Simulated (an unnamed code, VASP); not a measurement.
# The cost of calculations on Pb32Te33

The system is a supercell of composition Pb32Te33 with a charge of −2 per cell. A run at the HSE06 level (65 atoms, 1×1×1 shifted k mesh) finished in 69 s in the unnamed code, on one NVIDIA GB200 GPU and 8 threads of an Arm Neoverse V2.

Cell: 65 atoms, edges of 12.880 Å, angles of 90°, 32.87 Å³ per atom. Single point with forces, populations and analysis of states, computed with the unnamed code. Settings: plane waves to 420 eV with PAW; a 1×1×1 shifted k mesh; no spin polarisation; symmetry off. HSE06 took 69 s on one NVIDIA GB200 GPU and 8 threads of an Arm Neoverse V2. Result: largest force 0.162 eV/Å.

At one k point in this cell, the results of HSE06 may be off.

The cell is the same as above. Single point with forces and stress, computed with VASP 6.6.1. Settings: plane waves to 400 eV with PAW (Pb_d, Te); a 1×1×1 shifted k mesh; no spin polarisation; symmetry off; PBEsol. Result: largest force 0.023 eV/Å.

The HSE06 run was launched with `dft run in.yaml --threads 8 --pin off --max-ram 118750MiB --runs-dir r --events-out ev --progress --plain --backend cuda --devices 0, --max-vram 170GiB`.

Times are wall-clock times, each measured once on a host shared with other jobs, which makes it rough. Other jobs may have used the GPU too. The unnamed code was a development build of December 2026, and later builds may differ in speed. The results hold for the settings shown, and need not be converged.
